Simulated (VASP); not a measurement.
# How long does r²SCAN take for KAl3Pb2?

The system is a crystal of composition KAl3Pb2. A run at the r²SCAN level (6 atoms, 6×8×4 k mesh) took 17 min in VASP, with 1 MPI rank on an Intel Xeon.

Cell: 6 atoms, space group P2/m, edges of 5.475, 3.857 and 8.657 Å, angles of 90°, 109.8° and 90°, 28.66 Å³ per atom. Single points with forces and stress, computed with VASP 6.6.1. Settings: a 6×8×4 k mesh; no spin polarisation. Each one ran with 1 MPI rank on an Intel Xeon.

| Method | Basis | Gap (eV) | Pressure (GPa) | Largest force (eV/Å) | Wall time |
| --- | --- | --- | --- | --- | --- |
| PBE | PAW (Al, K_sv, Pb_d), 500 eV | none | 0.0 | 0.005 | 3.9 min |
| r²SCAN | PAW (Al, K_sv, Pb_d), 550 eV | none | −1.1 | 0.198 | 17 min |

No ratio is drawn from the two times, since the runs differ in settings. The time of r²SCAN includes a first step with PBE, which took 4.7 min.

Each step of the r²SCAN run was launched with `mpirun -np 1 vasp_std > vasp.out`.

Times are wall-clock times, each measured once on a shared host, where other jobs can slow it. Results belong to these settings; their convergence is not shown here.
